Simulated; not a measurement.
The cost of calculations on MgCl2

MgCl2 has 3 atoms, and is taken here with a charge of +1 and with spin multiplicity 2. A run at the CCSD(T)/def2-TZVPP level (116 basis functions) needed 8.0 s, on 4 threads of an Arm Neoverse V2, building on an earlier run.

Neighbour distances: Mg–Cl 2.23 Å. Single points, run with an electronic-structure code. Settings: unrestricted; no search from other starts. Hardware for each run: 4 threads of an Arm Neoverse V2.

Method      Basis                      Energy (hartree)  Correlation energy (hartree)  Wall time  Notes
LDA         def2-TZVP (106 functions)  −1116.33621       –                             0.45 s     started from an earlier run
PBE-D4      def2-TZVP (106 functions)  −1119.76529       –                             0.85 s     started from an earlier run
r²SCAN-D4   def2-TZVP (106 functions)  −1120.17753       –                             2.0 s      started from an earlier run
HF          6-31G (39 functions)       −1118.27772       –                             0.15 s
HSE06-D4    def2-TZVP (106 functions)  −1119.82991       –                             1.1 s      started from an earlier run
r²SCAN0-D4  def2-TZVP (106 functions)  −1120.15941       –                             2.3 s      started from an earlier run
r²SCANh-D4  def2-TZVP (106 functions)  −1120.17003       –                             2.3 s      started from an earlier run
MP2         def2-TZVP (106 functions)  −1118.94684       −0.54076                      0.65 s     11 frozen orbitals; started from an earlier run
RPA@PBE     def2-TZVP (106 functions)  −1119.26371       −0.89226                      1.1 s      11 frozen orbitals; started from an earlier run

No ratio to PBE-D4/def2-TZVP is drawn for the higher levels, because of a start from an earlier run.

Another geometry was used too. Neighbour distances: Mg–Cl 2.17 Å. Single points, computed with an electronic-structure code. Settings: unrestricted; no search from other starts; started from an earlier run. Each run used 4 threads of an Arm Neoverse V2.

Method   Basis                       Energy (hartree)  Correlation energy (hartree)  Wall time  Notes
PBE-D4   def2-TZVP (106 functions)   −1119.76375       –                             4.6 s
CCSD(T)  def2-TZVPP (116 functions)  −1118.99371       −0.58631                      8.0 s      11 frozen orbitals

No ratio is drawn from the two times, since the runs differ in settings.

The CCSD(T)/def2-TZVPP run was launched with:
    dft run in.yaml --threads 4 --pin off --events-out ev --progress --plain --max-ram 3916MiB

Times are wall-clock times, each measured once on a shared host, where other jobs can slow it. The program was a development build of December 2026, and later builds may differ in speed. Results belong to these settings; their convergence is not shown here.
